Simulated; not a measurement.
The cost of calculations on C6H7BO

C6H7BO (SMILES Bc1cc(C=C)co1) has 15 atoms, and is taken here as neutral and with spin multiplicity 1. A run at the CCSD(T)/def2-SVP level (147 basis functions) took 1.7 min, on 2 threads of an Intel Xeon at 2.5 GHz (Skylake/Cascade Lake). Every run below took under five minutes.

Neighbour distances include: C–O 1.33 to 1.39 Å, C–C 1.34 to 1.46 Å, B–C 1.51 Å, C–H 1.09 to 1.10 Å. Single points, run with an electronic-structure code. Each run used 2 threads of an Intel Xeon at 2.5 GHz (Skylake/Cascade Lake).

Method   Basis                       Energy (hartree)  Correlation energy (hartree)  Wall time  Notes
MP2      def2-TZVPP (346 functions)  −332.17516        −1.27750                      45 s       8 frozen orbitals
CCSD(T)  def2-SVP (147 functions)    −331.67217        −1.14482                      1.7 min    8 frozen orbitals

No cost ratio is given, since the runs differ in settings.

Another geometry was used too. Neighbour distances include: C–O 1.32 to 1.37 Å, C–C 1.33 to 1.45 Å, B–C 1.52 Å, C–H 1.07 to 1.08 Å. Single point, run with an electronic-structure code. Settings: def2-SVP (147 functions); no search from other starts. r²SCAN-D4 took 6.6 s on 2 threads of an Intel Xeon at 2.5 GHz (Skylake/Cascade Lake). Result: energy −332.42735 hartree, HOMO–LUMO gap 3.43 eV.

The CCSD(T)/def2-SVP run was launched with:
    dft run input.yaml --threads 2 --pin off --max-ram 5220MiB --events-out events.jsonl --progress --plain --runs-dir runs

Times are wall-clock times, each measured once on a shared host, where other jobs can slow it. The times of the program are those of a development build of December 2026. Unless noted, its times include a search for a lower state from other starts. The results hold for the settings shown, and need not be converged.
